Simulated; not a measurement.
# What HF and r²SCAN cost for C4H2F2Sn

C4H2F2Sn (SMILES F[C][C][CH+][CH+][Sn-2][F]) has 9 atoms, and is taken here as neutral and with spin multiplicity 1. A run at the r²SCAN-D4/def2-SVP level (120 basis functions) took 2.7 s, on 2 threads of an Arm Neoverse V2. Every run below took under ten seconds.

Neighbour distances include: Sn–F 2.05 Å, Sn–C 2.26 Å, C–F 1.29 Å, C–C 1.20 to 1.41 Å. Single points, computed with an electronic-structure code. Hardware for each run: 2 threads of an Arm Neoverse V2.
- r²SCAN-D4 (def2-SVP, 120 functions; no search from other starts; core potential): 2.7 s; energy −567.14358 hartree, HOMO–LUMO gap 2.63 eV
- HF (STO-3G, 59 functions): 0.60 s; energy −6309.98055 hartree

No cost ratio is given, since the runs differ in settings.

The r²SCAN-D4/def2-SVP run was launched with `dft run input.yaml --threads 2 --pin off --max-ram 5220MiB --events-out events.jsonl --progress --plain --runs-dir runs`.

Times are wall-clock times, each measured once on a host shared with other jobs, which makes it rough. The times of the program are those of a development build of December 2026. Unless noted, its times include a search for a lower state from other starts. Results belong to these settings; their convergence is not shown here.
